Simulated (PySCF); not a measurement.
# BiCl4: results and run times by method

BiCl4 has 5 atoms, and is taken here with a charge of −1 and with spin multiplicity 1. A run at the B3LYP level (98 basis functions) took 4.2 s in PySCF, on 2 threads of an Arm Neoverse V1, building on an earlier run. Every run below took under ten seconds.

Neighbour distances: Bi–Cl 2.61 Å. Single points with forces, run with PySCF 2.14.0. Settings: Bi def2-SVP with ECP60, Cl def2-SVP (98 functions); density fitting; started from an earlier run. Each one ran with 2 threads of an Arm Neoverse V1.

| Method | Energy (hartree) | HOMO–LUMO gap (eV) | Wall time |
| --- | --- | --- | --- |
| BP86 | −2055.42401 | 2.43 | 3.5 s |
| revPBE | −2054.82448 | 2.49 | 3.8 s |
| r²SCAN | −2055.08619 | 2.80 | 5.7 s |
| B3LYP | −2055.21272 | 3.92 | 4.2 s |

No ratio to BP86 is drawn for r²SCAN or B3LYP, because of a start from an earlier run.

The B3LYP run was launched with `OMP_NUM_THREADS=2 python run.py`.

Times are wall-clock times, each measured once on a shared host, where other jobs can slow it. The results hold for the settings shown, and need not be converged.
